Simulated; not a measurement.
# Sr2ZrTiO6: results and run times by method

The system is a periodic cell of composition Sr2ZrTiO6. A run at the HSE06 level (40 atoms, 1×1×1 shifted k mesh) took 12 s, on one NVIDIA H100 GPU and 4 threads of an AMD EPYC 7R13 (Zen 3). Every run below took under a minute.

Cell: 40 atoms, space group P1, edges of 7.994 Å, angles of 90°, 12.77 Å³ per atom. Single point with forces, populations and analysis of states, computed with an electronic-structure code. Settings: plane waves to 420 eV with PAW; a 1×1×1 shifted k mesh; no spin polarisation; symmetry off. HSE06 took 12 s on one NVIDIA H100 GPU and 4 threads of an AMD EPYC 7R13 (Zen 3). Result: gap 4.78 eV, largest force 0.226 eV/Å.

Starting cell: 40 atoms, space group P1, edges of 8.021 Å, angles of 90°, 12.90 Å³ per atom. Relaxation of the atoms and part of the cell, computed with an electronic-structure code. Further output: populations. Settings: plane waves to 420 eV with PAW; a 1×1×1 shifted k mesh; no spin polarisation; symmetry off. PBEsol took 23 s on one NVIDIA H100 GPU and 4 threads of an AMD EPYC 7R13 (Zen 3). Result: relaxed volume 12.77 Å³/atom, gap 3.16 eV.

The HSE06 run was launched with `dft run in.yaml --threads 4 --pin off --max-ram 42750MiB --runs-dir r --events-out ev --progress --plain --backend cuda --devices 0, --max-vram 37GiB`.

Times are wall-clock times, each measured once on a shared host, where other jobs can slow it. Other jobs may have used the GPU too. The program was a development build of December 2026, and later builds may differ in speed. Gaps are read on the k mesh, which can miss the band edges. The 1×1×1 mesh is coarse, and a denser one would cost more. Results belong to these settings; their convergence is not shown here.
